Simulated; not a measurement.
# What PBE and HSE06 cost for GaBO3

The system is a crystal of composition GaBO3. A run at the HSE06 level (10 atoms, 4×4×4 k mesh) finished in 48 s, on one NVIDIA H100 GPU and 2 threads of an AMD EPYC 7R13 (Zen 3). Every run below took under a minute.

Cell: 10 atoms, space group R-3c, edges of 5.419 Å, angles of 49.9°, 8.57 Å³ per atom. Single points with forces, stress and bands on a path, computed with an electronic-structure code. Settings: no spin polarisation.

| Method | Basis | k mesh | Gap (eV) | Pressure (GPa) | Largest force (eV/Å) | Wall time | Hardware | Notes |
| --- | --- | --- | --- | --- | --- | --- | --- | --- |
| PBE | PAW, 420 eV | 6×6×6 | 4.29 | 8.1 | 0.046 | 4.3 s | 2 threads, AMD EPYC 7R13 (Zen 3) |  |
| r²SCAN | PAW, 500 eV | 6×6×6 | 5.04 | 0.0 | 0.000 | 7.1 s | 2 threads, AMD EPYC 7R13 (Zen 3) | also fields on a grid |
| HSE06 | PAW, 420 eV | 4×4×4 | 6.26 | −0.4 | 0.160 | 48 s | 1 × NVIDIA H100 + 2 threads, AMD EPYC 7R13 (Zen 3) |  |
| PBE0 | PAW, 420 eV | 4×4×4 | 7.01 | −0.5 | 0.154 | 36 s | 1 × NVIDIA H100 + 2 threads, AMD EPYC 7R13 (Zen 3) |  |

No ratio to PBE is drawn for r²SCAN, HSE06 or PBE0, since the runs differ in hardware or settings.

Starting cell: 10 atoms, space group R-3c, edges of 5.501 Å, angles of 49.7°, 8.91 Å³ per atom. Relaxation of cell and atoms, computed with an electronic-structure code. Settings: plane waves to 500 eV with PAW; a 6×6×6 k mesh; no spin polarisation. r²SCAN took 35 s on 2 threads of an AMD EPYC 7R13 (Zen 3). Result: relaxed volume 8.57 Å³/atom, gap 5.04 eV.

The r²SCAN (relaxation) run was launched with `dft run input.yaml --threads 2 --pin off --max-ram 20275MiB --backend cpu --events-out ev --progress --plain --runs-dir out`.

Times are wall-clock times, each measured once on a shared host, where other jobs can slow it. Other jobs may have used the GPU too. The program was a development build of December 2026, and later builds may differ in speed. Gaps are read on the k mesh, which can miss the band edges. The results hold for the settings shown, and need not be converged.
